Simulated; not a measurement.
# The cost of calculations on CH3AlFNa

CH3AlFNa has 7 atoms, and is taken here as neutral and with spin multiplicity 1. A run at the CCSD(T)/def2-TZVPP level (178 basis functions) needed 55 s, on 2 threads of an Arm Neoverse V1.

Neighbour distances include: Na–Al 2.86 Å, Na–F 2.18 Å, Al–C 1.86 Å, Na–C 2.45 Å. Single points, run with an electronic-structure code. Settings: def2-TZVPP (178 functions). Each run used 2 threads of an Arm Neoverse V1.
- PBE-D4: 2.2 s; energy −544.09900 hartree
- r²SCAN-D4: 4.5 s; energy −544.37678 hartree
- B3LYP-D4: 3.0 s; energy −544.54694 hartree
- PBE0-D4: 2.9 s; energy −544.13635 hartree, HOMO–LUMO gap 3.33 eV
- ωB97M-V: 12 s; energy −544.41677 hartree
- CCSD(T) (8 frozen orbitals): 55 s; energy −543.57157 hartree, correlation energy −0.73759 hartree

At the same numerical settings on the same kind of machine, r²SCAN-D4 took about 2.0 times as long as PBE-D4, ωB97M-V about 5.4 times and CCSD(T) about 25 times.

The CCSD(T) run was launched with `dft run in.yaml --threads 2 --pin off --events-out ev --progress --plain --max-ram 4352MiB`.

Times are wall-clock times, each measured once on a shared host, where other jobs can slow it. The times of the program are those of a development build of December 2026. Unless noted, its times include a search for a lower state from other starts. The results hold for the settings shown, and need not be converged.
